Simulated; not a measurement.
# Timings for CCuP2: HF and r²SCAN

CCuP2 has 4 atoms, and is taken here as neutral and with spin multiplicity 2. A run at the r²SCAN-D4/def2-SVP level (81 basis functions) needed 8.4 s, on 1 thread of an AMD EPYC 7R43 (Zen 3).

Neighbour distances: Cu–P 2.31 Å, P–P 2.31 Å, C–P 1.73 Å. Single points, computed with an electronic-structure code. Settings: unrestricted. Hardware for each run: 1 thread of an AMD EPYC 7R43 (Zen 3).

| Method | Basis | Energy (hartree) | Wall time | Notes |
| --- | --- | --- | --- | --- |
| r²SCAN-D4 | def2-SVP (81 functions) | −2360.67233 | 8.4 s | no search from other starts |
| HF | STO-3G (41 functions) | −2331.58791 | 53 s |  |

No ratio is drawn from the two times, since the runs differ in settings. ⟨S²⟩ of the unrestricted determinant reaches 2.65, against 0.75 for a pure spin state.

The r²SCAN-D4/def2-SVP run was launched with `dft run input.yaml --threads 1 --pin off --max-ram 2610MiB --events-out events.jsonl --progress --plain --runs-dir runs`.

Each time is the wall time of a single run on a host shared with other jobs, which makes it rough. The program was a development build of December 2026, and later builds may differ in speed. Unless noted, its times include a search for a lower state from other starts. The results hold for the settings shown, and need not be converged.
